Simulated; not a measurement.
# C4Ge3 at 3 levels of theory: results, times and hardware

C4Ge3 has 7 atoms, and is taken here with a charge of −1 and with spin multiplicity 2. A run at the PBE0-D4/def2-TZVPD level (310 basis functions) finished in 29 s, on 4 threads of an Arm Neoverse V2. Every run below took under five minutes.

Neighbour distances: Ge–Ge 2.71 Å, Ge–C 2.03 to 2.29 Å, C–C 1.26 Å. Single points, run with an electronic-structure code. Settings: def2-TZVPD (310 functions); unrestricted; no search from other starts. Each one ran with 4 threads of an Arm Neoverse V2.

| Method | Energy (hartree) | Wall time | Notes |
| --- | --- | --- | --- |
| PBE-D4 | −6382.29270 | 14 s | started from an earlier run |
| r²SCAN-D4 | −6383.28432 | 72 s | started from an earlier run |
| PBE0-D4 | −6382.43349 | 29 s |  |

No ratio to PBE-D4 is drawn for r²SCAN-D4 or PBE0-D4, because of different settings or a start from an earlier run. The highest filled level lies above zero in at least one run, where the extra charge is then held only by the finite basis.

The PBE0-D4 run was launched with `dft run in.yaml --threads 4 --pin off --events-out ev --progress --plain --max-ram 4787MiB`.

Times are wall-clock times, each measured once on a shared host, where other jobs can slow it. The program was a development build of December 2026, and later builds may differ in speed. Results belong to these settings; their convergence is not shown here.
